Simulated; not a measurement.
# Timings for SiHSO2: PBE, CCSD(T) and more

SiHSO2 has 5 atoms, and is taken here with a charge of −1 and with spin multiplicity 1. A run at the CCSD(T)/def2-TZVPPD level (196 basis functions) needed 60 s, on 2 threads of an Arm Neoverse V2.

Neighbour distances: Si–S 2.42 Å, S–O 1.52 Å, Si–O 1.54 Å, S–H 1.38 Å. Single points, computed with an electronic-structure code. Settings: def2-TZVPPD (196 functions). Hardware for each run: 2 threads of an Arm Neoverse V2.

| Method | Energy (hartree) | Correlation energy (hartree) | HOMO–LUMO gap (eV) | Wall time | Notes |
| --- | --- | --- | --- | --- | --- |
| PBE-D4 | −838.42192 | – | – | 2.0 s |  |
| r²SCAN-D4 | −838.75048 | – | – | 4.1 s |  |
| B3LYP-D4 | −838.92099 | – | – | 3.1 s |  |
| PBE0-D4 | −838.45516 | – | 3.92 | 2.6 s |  |
| ωB97M-V | −838.79632 | – | – | 10 s |  |
| CCSD(T) | −837.70009 | −0.83981 | – | 60 s | 12 frozen orbitals |

With matching settings and hardware, r²SCAN-D4 took about 2.1 times as long as PBE-D4, ωB97M-V about 5.1 times and CCSD(T) about 31 times.

The CCSD(T) run was launched with `dft run in.yaml --threads 2 --pin off --events-out ev --progress --plain --max-ram 4352MiB`.

Times are wall-clock times, each measured once on a shared host, where other jobs can slow it. The times of the program are those of a development build of December 2026. Unless noted, its times include a search for a lower state from other starts. The results hold for the settings shown, and need not be converged.
